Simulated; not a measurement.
CH2AlO: results and run times by method

CH2AlO has 5 atoms, and is taken here with a charge of +1 and with spin multiplicity 1. A run at the r²SCAN-D4/def2-SVP level (56 basis functions) took 1.1 s, on 1 thread of an Intel Xeon Platinum 8259CL (Cascade Lake). Every run below took under ten seconds.

Neighbour distances: Al–O 1.95 Å, Al–C 2.25 Å, C–O 1.13 Å, Al–H 1.52 to 1.53 Å. Single points, run with an electronic-structure code. Hardware for each run: 1 thread of an Intel Xeon Platinum 8259CL (Cascade Lake).

Method     Basis                    Energy (hartree)  HOMO–LUMO gap (eV)  Wall time  Notes
r²SCAN-D4  def2-SVP (56 functions)  −356.33467        5.08                1.1 s      no search from other starts
HF         STO-3G (21 functions)    −351.19674        –                   0.14 s

No ratio is drawn from the two times, since the runs differ in settings.

The r²SCAN-D4/def2-SVP run was launched with:
    dft run input.yaml --threads 1 --pin off --max-ram 2610MiB --events-out events.jsonl --progress --plain --runs-dir runs

Each time is the wall time of a single run on a shared host, where other jobs can slow it. The program was a development build of December 2026, and later builds may differ in speed. Unless noted, its times include a search for a lower state from other starts. The results hold for the settings shown, and need not be converged.
